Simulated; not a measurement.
# RuSi6 at 3 levels of theory: results, times and hardware

RuSi6 has 7 atoms, and is taken here as neutral and with spin multiplicity 3, which need not be its ground state. A run at the PBE0-D4/def2-TZVPD level (298 basis functions) needed 51 s, on 4 threads of an Arm Neoverse V1. Every run below took under five minutes.

Neighbour distances: Ru–Si 2.26 to 2.94 Å, Si–Si 2.40 to 2.65 Å. Single points, computed with an electronic-structure code. Settings: def2-TZVPD (298 functions); unrestricted; no search from other starts; core potential. Hardware for each run: 4 threads of an Arm Neoverse V1.

| Method | Energy (hartree) | Wall time | Notes |
| --- | --- | --- | --- |
| PBE-D4 | −1831.13505 | 34 s | started from an earlier run |
| r²SCAN-D4 | −1831.82041 | 84 s | started from an earlier run |
| PBE0-D4 | −1831.20443 | 51 s |  |

No ratio to PBE-D4 is drawn for r²SCAN-D4 or PBE0-D4, because of different settings or a start from an earlier run.

The PBE0-D4 run was launched with `dft run in.yaml --threads 4 --pin off --events-out ev --progress --plain --max-ram 4787MiB`.

Times are wall-clock times, each measured once on a shared host, where other jobs can slow it. The program was a development build of December 2026, and later builds may differ in speed. The results hold for the settings shown, and need not be converged.
